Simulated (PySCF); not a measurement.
# What B97-D and PBE0 cost for C7H10

C7H10 (SMILES C=CC1CC(=C)C1) has 17 atoms, and is taken here as neutral and with spin multiplicity 1. A TDDFT calculation at the PBE0/def2-SVPD level (220 basis functions) finished in 62 s in PySCF, on 1 thread of an Arm Neoverse N1.

Neighbour distances: C–C 1.32 to 1.55 Å, C–H 1.08 to 1.09 Å. TDDFT calculations with polarisability, computed with PySCF 2.14.0 (with in-house routines). Settings: density fitting. Each run used 1 thread of an Arm Neoverse N1.

| Method | Basis | Lowest singlet excitation (eV) | HOMO–LUMO gap (eV) | Wall time | Notes |
| --- | --- | --- | --- | --- | --- |
| B97-D | 3-21G (83 functions) | 5.66 | 5.54 | 14 s | 3 singlets and 2 triplets; Tamm–Dancoff |
| PBE0 | def2-SVPD (220 functions) | 6.51 | 7.25 | 62 s | 6 singlets and 2 triplets; also fields on a grid |

No ratio is drawn from the two times, since the runs differ in settings.

Times are wall-clock times, each measured once on a shared host, where other jobs can slow it. The results hold for the settings shown, and need not be converged.
